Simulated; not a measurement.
C3F9N: results and run times by method

C3F9N (SMILES FC(F)(F)N(C(F)(F)F)C(F)(F)F) has 13 atoms, and is taken here as neutral and with spin multiplicity 1. A geometry optimisation at the PBE0-D4/def2-TZVP level (403 basis functions) finished in 8.6 min, on 4 threads of an Intel Xeon at 2.5 GHz (Skylake/Cascade Lake). Every run below took under ten minutes.

Neighbour distances at the start: C–F 1.34 to 1.35 Å, C–N 1.44 Å. Geometry optimisations, run with an electronic-structure code. Each one ran with 4 threads of an Intel Xeon at 2.5 GHz (Skylake/Cascade Lake).

Method   Basis                      Energy (hartree)  Dipole (D)  Wall time
LDA      def2-SVP (182 functions)   −1059.79670       0.00        32 s
HF       6-31G* (195 functions)     −1063.03415       0.02        59 s
PBE0-D4  def2-TZVP (403 functions)  −1067.12923       0.11        8.6 min

No ratio to LDA/def2-SVP is drawn for PBE0-D4/def2-TZVP, since the runs differ in settings.

The PBE0-D4/def2-TZVP run was launched with:
    dft run input.yaml --threads 4 --pin off --max-ram 10240MiB --backend cpu --events-out ev --progress --plain --runs-dir out

Times are wall-clock times, each measured once on a shared host, where other jobs can slow it. The program was a development build of December 2026, and later builds may differ in speed. Unless noted, its times include a search for a lower state from other starts. Results belong to these settings; their convergence is not shown here.
